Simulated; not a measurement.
# The cost of calculations on Ge2NH

Ge2NH has 4 atoms, and is taken here with a charge of +1 and with spin multiplicity 2. A run at the CCSDT(Q)/cc-pVDZ level (73 basis functions) needed 6.0 min, on 1 thread of an Intel Xeon at 2.5 GHz. Every run below took under ten minutes.

Neighbour distances: Ge–N 1.68 to 1.82 Å, Ge–H 1.61 Å. Single points, computed with an electronic-structure code. Each one ran with 1 thread of an Intel Xeon at 2.5 GHz.

| Method | Basis | Energy (hartree) | Correlation energy (hartree) | Wall time | Notes |
| --- | --- | --- | --- | --- | --- |
| LDA | cc-pVDZ (73 functions) | −4202.21463 | – | 5.5 s | unrestricted |
| PBE | cc-pVDZ (73 functions) | −4208.29453 | – | 7.0 s | unrestricted |
| r²SCAN | cc-pVDZ (73 functions) | −4208.92123 | – | 17 s | unrestricted; also forces |
| HF | cc-pVDZ (73 functions) | −4205.40567 | – | 60 s | unrestricted |
| B3LYP | cc-pVDZ (73 functions) | −4209.07244 | – | 9.0 s | unrestricted |
| PBE0 | cc-pVDZ (73 functions) | −4208.38685 | – | 11 s | unrestricted; also forces |
| ωB97M-V | cc-pVDZ (73 functions) | −4208.73579 | – | 36 s | unrestricted; also forces |
| PBE-QIDH | cc-pVDZ (73 functions) | −4207.58515 | – | 31 s | 29 frozen orbitals; unrestricted |
| MP2 | 6-31G (69 functions) | −4204.98315 | −0.20419 | 23 s | 29 frozen orbitals; unrestricted |
| RPA@PBE | cc-pVDZ (73 functions) | −4205.85800 | −0.50664 | 9.5 s | 29 frozen orbitals; unrestricted |
| MRCISD+Q(9,9) | cc-pVDZ (73 functions) | −4205.73692 | – | 91 s | frozen core; restricted open-shell |
| BCCD(T) | cc-pVDZ (73 functions) | −4205.73938 | −0.34075 | 92 s | 29 frozen orbitals; restricted open-shell |
| CCSDT(Q) | cc-pVDZ (73 functions) | −4205.74249 | −0.33681 | 6.0 min | 29 frozen orbitals; unrestricted |

No ratio to PBE/cc-pVDZ is drawn for the higher levels, because of different settings or searches for a lower state. A busy host probably lengthened the run of HF/cc-pVDZ.

The CCSDT(Q)/cc-pVDZ run was launched with `dft run in.yaml --threads 1 --pin off --events-out ev --progress --plain --max-ram 2393MiB`.

Each time is the wall time of a single run on a shared host, where other jobs can slow it. The times of the program are those of a development build of December 2026. Unless noted, its times include a search for a lower state from other starts. The results hold for the settings shown, and need not be converged.
